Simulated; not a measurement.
# Timings for CH2InNOSe: LDA, CCSD(T) and more

CH2InNOSe has 7 atoms, and is taken here as neutral and with spin multiplicity 1. A run at the CCSD(T)/def2-TZVPP level (219 basis functions) finished in 4.1 min, on 4 threads of an Arm Neoverse V1. Every run below took under five minutes.

Neighbour distances include: In–Se 2.48 Å, In–O 2.18 Å, In–N 2.08 Å, In–C 2.39 Å. Single points, run with an electronic-structure code. Settings: core potential. Each run used 4 threads of an Arm Neoverse V1.

| Method | Basis | Energy (hartree) | Correlation energy (hartree) | HOMO–LUMO gap (eV) | Dipole (D) | Wall time | Notes |
| --- | --- | --- | --- | --- | --- | --- | --- |
| LDA | def2-TZVPP (219 functions) | −2756.01642 | – | 2.83 | – | 1.4 s |  |
| revPBE-D4 | def2-TZVPP (219 functions) | −2760.89303 | – | 2.88 | – | 2.3 s |  |
| B97M-V | def2-TZVPP (219 functions) | −2760.60013 | – | 3.27 | – | 12 s |  |
| r²SCAN-D4 | def2-TZVPP (219 functions) | −2761.04519 | – | 3.24 | 2.78 | 6.0 s | also forces |
| HSE06-D4 | def2-TZVPP (219 functions) | −2760.59377 | – | 4.13 | – | 4.2 s |  |
| PBE0-D4 | def2-TZVPP (219 functions) | −2760.59949 | – | 4.89 | – | 3.8 s |  |
| r²SCAN0-D4 | def2-TZVPP (219 functions) | −2760.96918 | – | 5.14 | – | 6.5 s |  |
| B2PLYP | def2-TZVPP (219 functions) | −2760.35606 | – | – | – | 7.0 s | 16 frozen orbitals |
| MP2 | def2-QZVPP (402 functions) | −2759.21299 | −1.67815 | – | – | 25 s | 16 frozen orbitals |
| RPA@PBE | def2-TZVPP (219 functions) | −2759.09093 | −1.69767 | – | – | 7.0 s | 16 frozen orbitals |
| CCSD(T) | def2-TZVPP (219 functions) | −2758.66793 | −1.18964 | – | – | 4.1 min | 16 frozen orbitals |

On like hardware and at like settings, B2PLYP/def2-TZVPP took about 5.0 times as long as LDA/def2-TZVPP, RPA@PBE/def2-TZVPP about 5.0 times and CCSD(T)/def2-TZVPP about 170 times. No ratio to LDA/def2-TZVPP is drawn for r²SCAN-D4/def2-TZVPP or MP2/def2-QZVPP, since the runs differ in settings.

The CCSD(T)/def2-TZVPP run was launched with `dft run in.yaml --threads 4 --pin off --events-out ev --progress --plain --max-ram 10444MiB`.

Times are wall-clock times, each measured once on a host shared with other jobs, which makes it rough. The times of the program are those of a development build of December 2026. Unless noted, its times include a search for a lower state from other starts. The results hold for the settings shown, and need not be converged.
